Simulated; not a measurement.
# Timings for Mg2Zn: PBE and r²SCAN

The system is a crystal of composition Mg2Zn. A relaxation of cell and atoms at the r²SCAN level (6 atoms, 12×12×6 k mesh) needed 18 min, on 1 thread of an Arm Neoverse V1.

Starting cell: 6 atoms, space group C2/m, edges of 5.909, 5.909 and 6.501 Å, angles of 105.4°, 105.4° and 31.6°, 19.03 Å³ per atom. Relaxations of cell and atoms, computed with an electronic-structure code. Settings: a 12×12×6 k mesh; no spin polarisation.
- PBE (plane waves to 420 eV with PAW): 11 min on 1 thread of an Arm Neoverse V2; relaxed volume 19.75 Å³/atom, no gap
- r²SCAN (plane waves to 500 eV with PAW): 18 min on 1 thread of an Arm Neoverse V1; relaxed volume 19.14 Å³/atom, no gap

No ratio is drawn from the two times, since the runs differ in hardware and settings.

The r²SCAN run was launched with `dft run input.yaml --threads 1 --pin off --max-ram 3072MiB --backend cpu --events-out ev --progress --plain --runs-dir out`.

Each time is the wall time of a single run on a host shared with other jobs, which makes it rough. The times of the program are those of a development build of December 2026. The results hold for the settings shown, and need not be converged.
